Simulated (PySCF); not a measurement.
# The cost of calculations on Si3PH8F

Si3PH8F (SMILES F[Si]([SiH3])([SiH3])P) has 13 atoms, and is taken here as neutral and with spin multiplicity 1. An NMR calculation at the B3LYP/pcSseg-1 level (153 basis functions) took 14 s in PySCF, on 1 thread of an Arm Neoverse V1. Every run below took under a minute.

Neighbour distances include: Si–P 2.27 Å, Si–Si 2.34 to 2.35 Å, Si–F 1.64 Å, P–H 1.43 Å. NMR calculations, run with PySCF 2.14.0 (with in-house routines). Settings: pcSseg-1 (153 functions); density fitting. Each one ran with 1 thread of an Arm Neoverse V1.

| Method | Mean H shielding (ppm) | HOMO–LUMO gap (eV) | Wall time |
| --- | --- | --- | --- |
| KT3 | 28.22 | 4.78 | 21 s |
| PBE | 27.94 | 4.71 | 21 s |
| B3LYP | 28.28 | 6.26 | 14 s |
| PBE0 | 28.07 | 6.60 | 16 s |
| mPW1PW91 | 28.14 | 6.64 | 16 s |

At the same numerical settings on the same kind of machine, B3LYP took about 0.69 times as long as PBE. A ratio under one can come from fewer iterations or a quieter host. No ratio to PBE is drawn for PBE0 or mPW1PW91, because of possibly different loads on the hosts.

Times are wall-clock times, each measured once on a host shared with other jobs, which makes it rough. The results hold for the settings shown, and need not be converged.
